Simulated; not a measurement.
# C5H5BrO at 3 levels of theory: results, times and hardware

C5H5BrO (SMILES BrC1=CCC=CO1) has 12 atoms, and is taken here as neutral and with spin multiplicity 1. A run at the CCSD(T)/def2-SVP level (141 basis functions) took 36 s, on 4 threads of an Arm Neoverse V1. Every run below took under a minute.

Neighbour distances: C–Br 1.89 Å, C–O 1.36 to 1.38 Å, C–C 1.33 to 1.51 Å, C–H 1.09 to 1.11 Å. Single points, run with an electronic-structure code. Each run used 4 threads of an Arm Neoverse V1.

| Method | Basis | Energy (hartree) | Correlation energy (hartree) | Wall time | Notes |
| --- | --- | --- | --- | --- | --- |
| MP2 | def2-TZVPP (304 functions) | −2840.87864 | −1.30019 | 9.6 s | 15 frozen orbitals |
| CCSD(T) | def2-SVP (141 functions) | −2840.10452 | −1.14596 | 36 s | 15 frozen orbitals |

No ratio is drawn from the two times, since the runs differ in settings.

Another geometry was used too. Neighbour distances: C–Br 1.89 Å, C–O 1.36 to 1.37 Å, C–C 1.32 to 1.50 Å, C–H 1.08 to 1.10 Å. Single point, run with an electronic-structure code. Settings: def2-SVP (141 functions); no search from other starts. r²SCAN-D4 took 2.1 s on 4 threads of an Arm Neoverse V1. Result: energy −2842.20166 hartree.

The CCSD(T)/def2-SVP run was launched with `dft run input.yaml --threads 4 --pin off --max-ram 7830MiB --events-out events.jsonl --progress --plain --runs-dir runs`.

Each time is the wall time of a single run on a host shared with other jobs, which makes it rough. The times of the program are those of a development build of December 2026. Unless noted, its times include a search for a lower state from other starts. Results belong to these settings; their convergence is not shown here.
